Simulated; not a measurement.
# What PBE and RPA@PBE cost for Be5Te4

Be5Te4 has 9 atoms, and is taken here with a charge of +1 and with spin multiplicity 2. A run at the RPA@PBE/def2-TZVP level (295 basis functions) needed 38 s, on 4 threads of an Arm Neoverse V2, building on an earlier run. Every run below took under a minute.

Neighbour distances: Be–Te 2.24 to 2.58 Å, Be–Be 2.20 to 2.31 Å. Single points, computed with an electronic-structure code. Settings: unrestricted; no search from other starts. Each run used 4 threads of an Arm Neoverse V2.

| Method | Basis | Energy (hartree) | Correlation energy (hartree) | Wall time | Notes |
| --- | --- | --- | --- | --- | --- |
| LDA | def2-TZVP (295 functions) | −1143.37069 | – | 5.0 s | core potential; started from an earlier run |
| PBE-D4 | def2-TZVP (295 functions) | −1145.75430 | – | 9.5 s | core potential; started from an earlier run |
| r²SCAN-D4 | def2-TZVP (295 functions) | −1146.29143 | – | 32 s | core potential; started from an earlier run; also forces |
| HF | STO-3G (133 functions) | −26261.04007 | – | 7.0 s |  |
| BHLYP-D4 | def2-TZVP (295 functions) | −1145.66178 | – | 33 s | core potential; started from an earlier run |
| PBE0-D4 | def2-TZVP (295 functions) | −1145.85258 | – | 34 s | core potential; started from an earlier run |
| MP2 | def2-TZVP (295 functions) | −1143.44836 | −2.20241 | 30 s | 16 frozen orbitals; core potential; started from an earlier run |
| RPA@PBE | def2-TZVP (295 functions) | −1144.09616 | −2.92935 | 38 s | 16 frozen orbitals; core potential; started from an earlier run |

No ratio to PBE-D4/def2-TZVP is drawn for the higher levels, because of different settings or a start from an earlier run.

The RPA@PBE/def2-TZVP run was launched with `dft run in.yaml --threads 4 --pin off --events-out ev --progress --plain --max-ram 6963MiB`.

Each time is the wall time of a single run on a shared host, where other jobs can slow it. The times of the program are those of a development build of December 2026. The results hold for the settings shown, and need not be converged.
